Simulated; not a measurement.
# CH6GeO2Si: results and run times by method

CH6GeO2Si has 11 atoms, and is taken here as neutral and with spin multiplicity 1. A run at the CCSD(T)/def2-TZVPP level (267 basis functions) needed 7.2 min, on 4 threads of an Intel Xeon at 2.5 GHz. Every run below took under ten minutes.

Neighbour distances include: Ge–Si 2.59 Å, Ge–O 1.77 to 1.82 Å, Ge–C 1.97 Å, Si–O 1.66 Å. Single points, run with an electronic-structure code. Each one ran with 4 threads of an Intel Xeon at 2.5 GHz.

| Method | Basis | Energy (hartree) | Correlation energy (hartree) | HOMO–LUMO gap (eV) | Dipole (D) | Wall time | Notes |
| --- | --- | --- | --- | --- | --- | --- | --- |
| PBE-D4 | def2-TZVPP (267 functions) | −2558.16468 | – | 5.85 | 1.95 | 15 s | also forces |
| r²SCAN-D4 | def2-TZVPP (267 functions) | −2558.71259 | – | 6.49 | 2.01 | 17 s | also forces |
| PBE0-D4 | def2-TZVPP (267 functions) | −2558.25392 | – | 8.01 | – | 15 s |  |
| ωB97M-V | def2-TZVPP (267 functions) | −2558.63833 | – | 11.88 | 2.06 | 43 s | also forces |
| ωB97X-V | def2-TZVPP (267 functions) | −2558.54541 | – | 12.31 | – | 28 s |  |
| B2PLYP | def2-TZVPP (267 functions) | −2558.22063 | – | – | – | 27 s | 17 frozen orbitals |
| MP2 | def2-QZVPP (510 functions) | −2556.97804 | −1.34434 | – | – | 62 s | 17 frozen orbitals |
| CCSD(T) | def2-TZVPP (267 functions) | −2556.66096 | −1.08782 | – | – | 7.2 min | 17 frozen orbitals |

At the same numerical settings on the same kind of machine, B2PLYP/def2-TZVPP took about 1.8 times as long as PBE0-D4/def2-TZVPP, and CCSD(T)/def2-TZVPP about 29 times. No ratio to PBE0-D4/def2-TZVPP is drawn for MP2/def2-QZVPP, since the runs differ in settings.

The CCSD(T)/def2-TZVPP run was launched with `dft run in.yaml --threads 4 --pin off --events-out ev --progress --plain --max-ram 10444MiB`.

Each time is the wall time of a single run on a shared host, where other jobs can slow it. The times of the program are those of a development build of December 2026. Unless noted, its times include a search for a lower state from other starts. Results belong to these settings; their convergence is not shown here.
